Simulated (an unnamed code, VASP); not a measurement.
How long does r²SCAN take for HgPbO3?

The system is a crystal of composition HgPbO3. A relaxation of cell and atoms at the r²SCAN+rVV10 level (10 atoms, 6×6×6 k mesh) finished in 3.5 h in VASP, with 1 MPI rank on an Intel Xeon.

Starting cell: 10 atoms, space group R-3, edges of 5.993 Å, angles of 57.7°, 14.41 Å³ per atom. Relaxation of cell and atoms, computed with VASP 6.6.1. Settings: plane waves to 660 eV with PAW (Hg, O, Pb_d); a 6×6×6 k mesh; no spin polarisation. r²SCAN+rVV10 took 3.5 h with 1 MPI rank on an Intel Xeon. Result: relaxed volume 14.41 Å³/atom, no gap.

The time of r²SCAN+rVV10 includes a first relaxation with PBE, which took 67 min.

Starting cell: 10 atoms, space group R-3, edges of 6.725 Å, angles of 53°, 17.99 Å³ per atom. Relaxation of cell and atoms, run with the unnamed code. Further output: fields on a grid. Settings: plane waves to 420 eV with PAW; a 4×4×4 k mesh; no spin polarisation; PBEsol. Result: relaxed volume 14.41 Å³/atom, no gap.

Each step of the r²SCAN+rVV10 run was launched with:
    mpirun -np 1 vasp_std > vasp.out

Each time is the wall time of a single run on a shared host, where other jobs can slow it. The unnamed code was a development build of December 2026. The results hold for the settings shown, and need not be converged.
